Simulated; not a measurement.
# The cost of calculations on CH6BClSSi

CH6BClSSi (SMILES CS[SiH2]BCl) has 11 atoms, and is taken here as neutral and with spin multiplicity 1. A run at the CCSD(T)/def2-TZVPP level (272 basis functions) needed 3.0 min, on 4 threads of an Arm Neoverse V1.

Neighbour distances include: Si–S 2.13 Å, C–S 1.82 Å, B–Cl 1.74 Å, B–Si 2.02 Å. Single points, computed with an electronic-structure code. Hardware for each run: 4 threads of an Arm Neoverse V1.

| Method | Basis | Energy (hartree) | Correlation energy (hartree) | HOMO–LUMO gap (eV) | Dipole (D) | Wall time | Notes |
| --- | --- | --- | --- | --- | --- | --- | --- |
| PBE-D4 | def2-TZVPP (272 functions) | −1213.94499 | – | 2.37 | 1.32 | 3.1 s | also forces |
| r²SCAN-D4 | def2-TZVPP (272 functions) | −1214.42382 | – | 2.88 | 1.39 | 6.5 s | also forces |
| PBE0-D4 | def2-TZVPP (272 functions) | −1214.05911 | – | 4.50 | – | 4.1 s |  |
| ωB97M-V | def2-TZVPP (272 functions) | −1214.43932 | – | 8.69 | 1.34 | 15 s | also forces |
| ωB97X-V | def2-TZVPP (272 functions) | −1214.36039 | – | 9.05 | – | 11 s |  |
| B2PLYP | def2-TZVPP (272 functions) | −1214.10222 | – | – | – | 7.5 s | 17 frozen orbitals |
| MP2 | def2-QZVPP (504 functions) | −1212.97194 | −0.82480 | – | – | 26 s | 17 frozen orbitals |
| CCSD(T) | def2-TZVPP (272 functions) | −1212.98044 | −0.86901 | – | – | 3.0 min | 17 frozen orbitals |

With matching settings and hardware, r²SCAN-D4/def2-TZVPP took about 2.1 times as long as PBE-D4/def2-TZVPP, and ωB97M-V/def2-TZVPP about 4.8 times. No ratio to PBE-D4/def2-TZVPP is drawn for the other higher levels, since the runs differ in settings.

The CCSD(T)/def2-TZVPP run was launched with `dft run in.yaml --threads 4 --pin off --events-out ev --progress --plain --max-ram 10444MiB`.

Each time is the wall time of a single run on a host shared with other jobs, which makes it rough. The program was a development build of December 2026, and later builds may differ in speed. Unless noted, its times include a search for a lower state from other starts. Results belong to these settings; their convergence is not shown here.
